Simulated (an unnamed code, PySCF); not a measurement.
# What BLYP and CCSD(T) cost for C4H3F3

C4H3F3 (SMILES FC1=CCC1(F)F) has 10 atoms, and is taken here as neutral and with spin multiplicity 1. A run at the CCSD(T)/def2-TZVPP level (259 basis functions) finished in 5.6 min in the unnamed code, on 4 threads of an Arm Neoverse V1.

Neighbour distances: C–F 1.31 to 1.35 Å, C–C 1.33 to 1.55 Å, C–H 1.08 to 1.09 Å. Single points, run with the unnamed code. Each one ran with 4 threads of an Arm Neoverse V1.

| Method | Basis | Energy (hartree) | Correlation energy (hartree) | HOMO–LUMO gap (eV) | Dipole (D) | Wall time | Notes |
| --- | --- | --- | --- | --- | --- | --- | --- |
| BLYP-D4 | def2-TZVPP (259 functions) | −453.81978 | – | 5.32 | – | 2.8 s |  |
| revPBE-D4 | def2-TZVPP (259 functions) | −453.77201 | – | 5.37 | – | 2.6 s |  |
| B97M-V | def2-TZVPP (259 functions) | −453.78856 | – | 5.93 | – | 10 s |  |
| r²SCAN-D4 | def2-TZVPP (259 functions) | −453.67923 | – | 5.78 | 2.60 | 6.0 s | also forces |
| BHLYP-D4 | def2-TZVPP (259 functions) | −453.69016 | – | 9.90 | – | 3.3 s |  |
| HSE06-D4 | def2-TZVPP (259 functions) | −453.41005 | – | 6.85 | – | 3.4 s |  |
| PBE0-D4 | def2-TZVPP (259 functions) | −453.43077 | – | 7.64 | – | 3.0 s |  |
| PBE-QIDH | def2-TZVPP (259 functions) | −453.36003 | – | – | – | 7.0 s | 7 frozen orbitals |
| MP2 | def2-QZVPP (489 functions) | −453.16174 | −1.48166 | – | – | 29 s | 7 frozen orbitals |
| RPA@PBE | def2-TZVPP (259 functions) | −453.67744 | −2.09842 | – | – | 6.5 s | 7 frozen orbitals |
| CCSD(T) | def2-TZVPP (259 functions) | −453.10292 | −1.44220 | – | – | 5.6 min | 7 frozen orbitals |

On like hardware and at like settings, PBE-QIDH/def2-TZVPP took about 2.5 times as long as BLYP-D4/def2-TZVPP, RPA@PBE/def2-TZVPP about 2.3 times and CCSD(T)/def2-TZVPP about 120 times. No ratio to BLYP-D4/def2-TZVPP is drawn for r²SCAN-D4/def2-TZVPP or MP2/def2-QZVPP, since the runs differ in settings.

Neighbour distances: C–F 1.31 to 1.35 Å, C–C 1.33 to 1.55 Å, C–H 1.08 to 1.09 Å. Single points, computed with PySCF 2.14.0. Hardware for each run: 1 thread of an Intel Xeon at 2.7 GHz.

| Method | Basis | Energy (hartree) | HOMO–LUMO gap (eV) | Dipole (D) | Notes |
| --- | --- | --- | --- | --- | --- |
| HF | def2-SVP (113 functions) | −451.11043 | 14.71 | 3.16 | also forces |
| PBE0 | def2-SVP (113 functions) | −452.89120 | 7.73 | 2.52 | also forces |
| B2PLYP | aug-cc-pVDZ (188 functions) | −453.39024 | – | – | 7 frozen orbitals |

The CCSD(T)/def2-TZVPP run was launched with `dft run in.yaml --threads 4 --pin off --events-out ev --progress --plain --max-ram 10444MiB`.

Each time is the wall time of a single run on a shared host, where other jobs can slow it. The times of the unnamed code are those of a development build of December 2026. Unless noted, its times include a search for a lower state from other starts. Results belong to these settings; their convergence is not shown here.
